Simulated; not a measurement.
# The cost of calculations on Ge5Si3

The system is a periodic cell of composition Ge5Si3. A run at the HSE06 level (64 atoms, 1×1×1 shifted k mesh) took 27 s, on one NVIDIA GB200 GPU and 8 threads of an Arm Neoverse V2. Every run below took under a minute.

Cell: 64 atoms, space group P1, edges of 11.148 Å, angles of 90°, 21.65 Å³ per atom. Single point with forces, populations and analysis of states, run with an electronic-structure code. Settings: plane waves to 420 eV with PAW; a 1×1×1 shifted k mesh; no spin polarisation; symmetry off. HSE06 took 27 s on one NVIDIA GB200 GPU and 8 threads of an Arm Neoverse V2. Result: gap 1.71 eV, largest force 0.031 eV/Å.

Starting cell: 64 atoms, space group P1, edges of 11.167 Å, angles of 90°, 21.76 Å³ per atom. Relaxation of the atoms and part of the cell, computed with an electronic-structure code. Further output: populations. Settings: plane waves to 420 eV with PAW; a 1×1×1 shifted k mesh; no spin polarisation; symmetry off. PBEsol took 3.8 s on one NVIDIA GB200 GPU and 8 threads of an Arm Neoverse V2. Result: relaxed volume 21.65 Å³/atom, gap 0.99 eV.

The HSE06 run was launched with `dft run in.yaml --threads 8 --pin off --max-ram 118750MiB --runs-dir r --events-out ev --progress --plain --backend cuda --devices 0, --max-vram 170GiB`.

Each time is the wall time of a single run on a host shared with other jobs, which makes it rough. Other jobs may have used the GPU too. The times of the program are those of a development build of December 2026. Gaps are read on the k mesh, which can miss the band edges. Results belong to these settings; their convergence is not shown here.
